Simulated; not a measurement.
Timings for GaH4: PBE, CCSDT(Q) and more

GaH4 has 5 atoms, and is taken here with a charge of −1 and with spin multiplicity 3, which need not be its ground state. A run at the CCSDT(Q)/aug-cc-pVTZ level (151 basis functions) needed 93 s, on one NVIDIA H100 GPU and 2 threads of an AMD EPYC 7R13 (Zen 3). Every run below took under five minutes.

Neighbour distances: Ga–H 1.62 Å. Single points, computed with an electronic-structure code. Settings: aug-cc-pVTZ (151 functions); unrestricted.

Method    Energy (hartree)  Correlation energy (hartree)  Wall time  Hardware                                            Notes
PBE       −1926.83363       –                             14 s       1 × NVIDIA H100 + 2 threads, AMD EPYC 7R13 (Zen 3)
r²SCAN    −1927.11742       –                             16 s       1 × NVIDIA H100 + 2 threads, AMD EPYC 7R13 (Zen 3)
HF        −1925.43791       –                             27 s       1 thread, AMD EPYC 7R13 (Zen 3)
B3LYP     −1927.19064       –                             18 s       1 × NVIDIA H100 + 2 threads, AMD EPYC 7R13 (Zen 3)
PBE0      −1926.86818       –                             14 s       1 × NVIDIA H100 + 2 threads, AMD EPYC 7R13 (Zen 3)
ωB97M-V   −1926.98719       –                             31 s       1 × NVIDIA H100 + 2 threads, AMD EPYC 7R13 (Zen 3)
B2PLYP    −1926.69462       –                             23 s       1 × NVIDIA H100 + 2 threads, AMD EPYC 7R13 (Zen 3)  14 frozen orbitals
RPA@PBE   −1925.70205       −0.31869                      23 s       1 × NVIDIA H100 + 2 threads, AMD EPYC 7R13 (Zen 3)  14 frozen orbitals
CCSD(T)   −1925.57482       −0.13688                      1.9 min    1 × NVIDIA H100 + 2 threads, AMD EPYC 7R13 (Zen 3)  14 frozen orbitals
CCSDT(Q)  −1925.57649       −0.13855                      93 s       1 × NVIDIA H100 + 2 threads, AMD EPYC 7R13 (Zen 3)  14 frozen orbitals

No ratio to PBE is drawn for the higher levels, because of searches for a lower state. The highest filled level lies above zero in at least one run, where the extra charge is then held only by the finite basis. CCSDT(Q) lies 1.67 millihartree below CCSD(T).

The CCSDT(Q) run was launched with:
    dft run in.yaml --threads 2 --pin off --events-out ev --progress --plain --max-ram 24576MiB --backend cuda --devices 0, --max-vram 18GiB

Times are wall-clock times, each measured once on a host shared with other jobs, which makes it rough. Other jobs may have used the GPU too. The program was a development build of December 2026, and later builds may differ in speed. Unless noted, its times include a search for a lower state from other starts. The results hold for the settings shown, and need not be converged.
